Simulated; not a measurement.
# CH7GaSn at 2 levels of theory: results, times and hardware

CH7GaSn has 10 atoms, and is taken here with a charge of +1 and with spin multiplicity 2. A run at the CAM-B3LYP-D4/def2-TZVPP level (227 basis functions) took 20 s, on 4 threads of an Arm Neoverse V1. Every run below took under a minute.

Neighbour distances include: Sn–C 2.15 Å, Ga–C 1.95 Å, Sn–H 1.71 Å, Ga–H 1.57 Å. Single point with forces, computed with an electronic-structure code. Settings: def2-TZVPP (227 functions); unrestricted; core potential. CAM-B3LYP-D4 took 20 s on 4 threads of an Arm Neoverse V1. Result: energy −2181.16183 hartree.

Another geometry was used too. Neighbour distances include: Sn–C 1.92 Å, Ga–C 2.07 Å, Sn–H 1.78 to 1.84 Å, Ga–H 1.45 to 1.74 Å. The geometry need not be a minimum. Single point with forces, computed with an electronic-structure code. Settings: ANO-RCC-VTZP (239 functions); unrestricted. r²SCAN-D4 took 58 s on 4 threads of an Arm Neoverse V1. Result: energy −8162.25600 hartree.

The CAM-B3LYP-D4/def2-TZVPP run was launched with `dft run in.yaml --threads 4 --pin off --events-out ev --progress --plain --max-ram 10444MiB`.

Each time is the wall time of a single run on a host shared with other jobs, which makes it rough. The times of the program are those of a development build of December 2026. Unless noted, its times include a search for a lower state from other starts. Results belong to these settings; their convergence is not shown here.
